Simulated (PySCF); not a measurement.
# C6H7F3OS: results and run times by method

C6H7F3OS (SMILES O=S1CCC(C(F)=C(F)F)C1) has 18 atoms, and is taken here as neutral and with spin multiplicity 1. An NMR calculation at the B3LYP/pcSseg-2 level (501 basis functions) took 83 s in PySCF, on 2 threads of an Intel Xeon 6975P-C (Granite Rapids). Every run below took under five minutes.

Neighbour distances include: S–O 1.50 Å, C–S 1.83 to 1.85 Å, C–F 1.31 to 1.34 Å, C–C 1.33 to 1.54 Å. NMR calculations, run with PySCF 2.14.0 (with in-house routines). Settings: density fitting. Each run used 2 threads of an Intel Xeon 6975P-C (Granite Rapids).

| Method | Basis | Mean C shielding (ppm) | Mean H shielding (ppm) | HOMO–LUMO gap (eV) | Wall time | Notes |
| --- | --- | --- | --- | --- | --- | --- |
| B3LYP | pcSseg-2 (501 functions) | 95.2 | 28.68 | 6.37 | 83 s |  |
| PBE0 | pcSseg-1 (229 functions) | 104.4 | 28.66 | 6.87 | 23 s | also field gradients |

No cost ratio is given, since the runs differ in settings.

Times are wall-clock times, each measured once on a host shared with other jobs, which makes it rough. The results hold for the settings shown, and need not be converged.
